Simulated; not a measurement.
# What PBE and CCSD(T) cost for AlH5SO2

AlH5SO2 has 9 atoms, and is taken here as neutral and with spin multiplicity 1. A run at the CCSD(T)/def2-TZVPP level (216 basis functions) took 66 s, on 4 threads of an Intel Xeon at 2.5 GHz. Every run below took under five minutes.

Neighbour distances include: Al–S 2.39 Å, Al–O 1.69 to 1.70 Å, S–H 1.35 to 1.58 Å, Al–H 1.70 to 1.86 Å. The geometry comes from a search for a transition state. Single points, run with an electronic-structure code. Hardware for each run: 4 threads of an Intel Xeon at 2.5 GHz.

| Method | Basis | Energy (hartree) | Correlation energy (hartree) | HOMO–LUMO gap (eV) | Wall time | Notes |
| --- | --- | --- | --- | --- | --- | --- |
| LDA | def2-TZVPP (216 functions) | −790.74168 | – | – | 1.9 s |  |
| PBE-D4 | def2-TZVPP (216 functions) | −793.80042 | – | – | 2.7 s |  |
| B97M-V | def2-TZVPP (216 functions) | −794.06088 | – | – | 8.1 s |  |
| r²SCAN-D4 | def2-TZVPP (216 functions) | −794.14447 | – | – | 4.6 s |  |
| HF | STO-3G (33 functions) | −782.73698 | – | – | 0.26 s |  |
| B3LYP-D4 | def2-TZVPP (216 functions) | −794.32104 | – | – | 3.6 s |  |
| PBE0-D4 | def2-TZVPP (216 functions) | −793.85265 | – | 7.39 | 4.1 s |  |
| ωB97M-V | def2-TZVPP (216 functions) | −794.16968 | – | – | 9.6 s |  |
| PBE-QIDH | def2-TZVPP (216 functions) | −793.65596 | – | – | 7.0 s | 12 frozen orbitals |
| MP2 | def2-QZVPP (404 functions) | −793.13013 | −0.84752 | – | 24 s | 12 frozen orbitals |
| RPA@PBE | def2-TZVPP (216 functions) | −793.45845 | −1.25564 | – | 7.0 s | 12 frozen orbitals |
| CCSD(T) | def2-TZVPP (216 functions) | −793.10017 | −0.84422 | – | 66 s | 12 frozen orbitals |

On like hardware and at like settings, PBE-QIDH/def2-TZVPP took about 2.6 times as long as PBE-D4/def2-TZVPP, RPA@PBE/def2-TZVPP about 2.6 times and CCSD(T)/def2-TZVPP about 24 times. No ratio to PBE-D4/def2-TZVPP is drawn for MP2/def2-QZVPP, since the runs differ in settings.

The CCSD(T)/def2-TZVPP run was launched with `dft run in.yaml --threads 4 --pin off --events-out ev --progress --plain --max-ram 9574MiB`.

Each time is the wall time of a single run on a shared host, where other jobs can slow it. The program was a development build of December 2026, and later builds may differ in speed. Unless noted, its times include a search for a lower state from other starts. The results hold for the settings shown, and need not be converged.
